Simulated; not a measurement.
# How long does CCSD(T) take for Mg4S4?

Mg4S4 has 8 atoms, and is taken here as neutral and with spin multiplicity 1. A run at the CCSD(T)/def2-SVP level (144 basis functions) finished in 44 s, on 4 threads of an Arm Neoverse V2, building on an earlier run. Every run below took under a minute.

Neighbour distances: Mg–S 2.29 Å, Mg–Mg 3.51 Å. Single points, computed with an electronic-structure code. Settings: no search from other starts. Each run used 4 threads of an Arm Neoverse V2.

| Method | Basis | Energy (hartree) | Correlation energy (hartree) | HOMO–LUMO gap (eV) | Wall time | Notes |
| --- | --- | --- | --- | --- | --- | --- |
| PBE-D4 | def2-TZVP (276 functions) | −2392.35643 | – | 2.82 | 5.5 s | started from an earlier run; also forces |
| r²SCAN-D4 | def2-TZVP (276 functions) | −2393.32862 | – | 3.29 | 12 s | started from an earlier run |
| HF | STO-3G (72 functions) | −2361.43905 | – | 12.72 | 0.35 s |  |
| LC-ωPBE | def2-TZVP (276 functions) | −2392.74549 | – | 8.86 | 7.0 s | started from an earlier run |
| PBE0-D4 | def2-TZVP (276 functions) | −2392.56074 | – | 4.53 | 9.5 s | started from an earlier run |
| ωB97M-V | def2-TZVP (276 functions) | −2393.41074 | – | 8.02 | 25 s | started from an earlier run |
| MP2 | def2-TZVP (276 functions) | −2390.45863 | −1.43969 | – | 8.0 s | 24 frozen orbitals; started from an earlier run |
| CCSD(T) | def2-SVP (144 functions) | −2388.90149 | −0.70589 | – | 44 s | 24 frozen orbitals; started from an earlier run |

No ratio to PBE-D4/def2-TZVP is drawn for the higher levels, since the runs differ in settings.

The CCSD(T)/def2-SVP run was launched with `dft run in.yaml --threads 4 --pin off --events-out ev --progress --plain --max-ram 4787MiB`.

Each time is the wall time of a single run on a shared host, where other jobs can slow it. The program was a development build of December 2026, and later builds may differ in speed. The results hold for the settings shown, and need not be converged.
